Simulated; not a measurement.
What PBE and r²SCAN cost for MgGa

The system is a crystal of composition MgGa. A run at the r²SCAN level (2 atoms, 15×15×10 k mesh) finished in 2.3 min, on 1 thread of an Arm Neoverse N1. Every run below took under five minutes.

Cell: 2 atoms, space group P-6m2, edges of 3.201, 3.201 and 4.512 Å, angles of 90°, 90° and 120°, 20.02 Å³ per atom. Single points with forces, stress, bands on a path, DOS, Bader charges, populations and fields on a grid, computed with an electronic-structure code. Settings: a 15×15×10 k mesh; no spin polarisation. Hardware for each run: 1 thread of an Arm Neoverse N1.

Method  Basis        Gap (eV)  Pressure (GPa)  Wall time
LDA     PAW, 420 eV  none      −3.7            70 s
PBE     PAW, 420 eV  none      0.0             71 s
r²SCAN  PAW, 500 eV  none      −1.8            2.3 min

No ratio to PBE is drawn for r²SCAN, since the runs differ in settings.

The r²SCAN run was launched with:
    dft run input.yaml --threads 1 --pin off --max-ram 2560MiB --backend cpu --events-out ev --progress --plain --runs-dir out

Times are wall-clock times, each measured once on a host shared with other jobs, which makes it rough. The times of the program are those of a development build of December 2026. The results hold for the settings shown, and need not be converged.
